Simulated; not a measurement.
C6H6SSi at 3 levels of theory: results, times and hardware

C6H6SSi (SMILES C#C[Si]1(S)C=CC=C1) has 14 atoms, and is taken here as neutral and with spin multiplicity 1. A run at the CCSD(T)/def2-SVP level (150 basis functions) took 54 s, on 2 threads of an Intel Xeon Platinum 8259CL (Cascade Lake). Every run below took under a minute.

Neighbour distances include: Si–S 2.16 Å, Si–C 1.84 to 1.88 Å, C–C 1.23 to 1.49 Å, S–H 1.36 Å. Single points, computed with an electronic-structure code. Each run used 2 threads of an Intel Xeon Platinum 8259CL (Cascade Lake).

Method   Basis                       Energy (hartree)  Correlation energy (hartree)  Wall time  Notes
MP2      def2-TZVPP (354 functions)  −918.43600        −1.21651                      26 s       16 frozen orbitals
CCSD(T)  def2-SVP (150 functions)    −917.81602        −1.09500                      54 s       16 frozen orbitals

No ratio is drawn from the two times, since the runs differ in settings.

Another geometry was used too. Neighbour distances include: Si–S 2.17 Å, Si–C 1.85 to 1.89 Å, C–C 1.20 to 1.46 Å, S–H 1.32 Å. Single point, computed with an electronic-structure code. Settings: def2-SVP (150 functions); no search from other starts. r²SCAN-D4 took 4.5 s on 2 threads of an Intel Xeon Platinum 8259CL (Cascade Lake). Result: energy −919.29064 hartree, HOMO–LUMO gap 3.38 eV.

The CCSD(T)/def2-SVP run was launched with:
    dft run input.yaml --threads 2 --pin off --max-ram 5220MiB --events-out events.jsonl --progress --plain --runs-dir runs

Each time is the wall time of a single run on a host shared with other jobs, which makes it rough. The program was a development build of December 2026, and later builds may differ in speed. Unless noted, its times include a search for a lower state from other starts. The results hold for the settings shown, and need not be converged.
